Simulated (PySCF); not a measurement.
# CH3S at 3 levels of theory: results, times and hardware

CH3S has 5 atoms, and is taken here with a charge of −1 and with spin multiplicity 3, which need not be its ground state. A run at the CCSD(T)/ma-def2-TZVP level (94 basis functions) took 90 s in PySCF, on 1 thread of an Arm Neoverse V1. Every run below took under five minutes.

Neighbour distances: C–S 1.72 Å, S–H 1.35 Å, C–H 1.09 Å. Single points, computed with PySCF 2.14.0 (with in-house routines). Settings: ma-def2-TZVP (94 functions); unrestricted. Each one ran with 1 thread of an Arm Neoverse V1.
- HF (density fitting): 0.70 s; energy −437.07496 hartree
- MP2 (6 frozen orbitals): 2.9 s; energy −437.40312 hartree, correlation energy −0.32809 hartree
- CCSD(T) (6 frozen orbitals): 90 s; energy −437.45557 hartree, correlation energy −0.38054 hartree

No ratio to HF is drawn for MP2 or CCSD(T), since the runs differ in settings. The highest filled level lies above zero in at least one run, where the extra charge is then held only by the finite basis. MP2 gives 86 % of the correlation energy of CCSD(T).

Times are wall-clock times, each measured once on a shared host, where other jobs can slow it. The results hold for the settings shown, and need not be converged.
